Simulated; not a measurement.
# Timings for CuSe6: PBE, PBE0 and more

CuSe6 has 7 atoms, and is taken here with a charge of +1 and with spin multiplicity 1. A run at the PBE0-D4/def2-TZVP level (333 basis functions) took 35 s, on 4 threads of an Arm Neoverse V2. Every run below took under five minutes.

Neighbour distances: Se–Se 2.32 to 2.44 Å, Cu–Se 2.26 to 2.46 Å. Single points, run with an electronic-structure code. Settings: def2-TZVP (333 functions); no search from other starts. Each run used 4 threads of an Arm Neoverse V2.
- PBE-D4 (started from an earlier run): 9.0 s; energy −16047.41340 hartree, HOMO–LUMO gap 0.64 eV
- LC-ωPBE (started from an earlier run): 22 s; energy −16047.47114 hartree, HOMO–LUMO gap 4.92 eV
- PBE0-D4: 35 s; energy −16047.81404 hartree, HOMO–LUMO gap 1.82 eV

No ratio to PBE-D4 is drawn for LC-ωPBE or PBE0-D4, because of different settings or a start from an earlier run.

The starting geometry is the same as above. Geometry optimisation, run with an electronic-structure code. Settings: def2-SVP (223 functions); no search from other starts. r²SCAN-D4 took 79 s on 4 threads of an Arm Neoverse V2. Result: energy −16047.72653 hartree, HOMO–LUMO gap 0.89 eV.

The PBE0-D4/def2-TZVP run was launched with `dft run in.yaml --threads 4 --pin off --events-out ev --progress --plain --max-ram 6963MiB`.

Times are wall-clock times, each measured once on a host shared with other jobs, which makes it rough. The program was a development build of December 2026, and later builds may differ in speed. The results hold for the settings shown, and need not be converged.
